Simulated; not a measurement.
# The cost of calculations on NaCaGaSi2O7

The system is a periodic cell of composition NaCaGaSi2O7. A run at the r²SCAN level (24 atoms, 4×3×3 k mesh) needed 2.9 min, on 1 thread of an Arm Neoverse V1. Every run below took under five minutes.

Cell: 24 atoms, space group P2_1, edges of 5.113, 7.795 and 7.818 Å, angles of 90°, 91.6° and 90°, 12.98 Å³ per atom. Single points with forces, stress, populations and field gradients, run with an electronic-structure code. Settings: a 4×3×3 k mesh; no spin polarisation. Hardware for each run: 1 thread of an Arm Neoverse V1.

| Method | Basis | Gap (eV) | Pressure (GPa) | Largest force (eV/Å) | Wall time | Notes |
| --- | --- | --- | --- | --- | --- | --- |
| PBE | PAW, 420 eV | 4.12 | 0.2 | 0.123 | 95 s | also fields on a grid |
| r²SCAN | PAW, 500 eV | 4.75 | −4.8 | 0.606 | 2.9 min |  |

No ratio is drawn from the two times, since the runs differ in settings.

The r²SCAN run was launched with `dft run input.yaml --threads 1 --pin off --max-ram 2560MiB --backend cpu --events-out ev --progress --plain --runs-dir out`.

Times are wall-clock times, each measured once on a shared host, where other jobs can slow it. The times of the program are those of a development build of December 2026. Gaps are read on the k mesh, which can miss the band edges. Results belong to these settings; their convergence is not shown here.
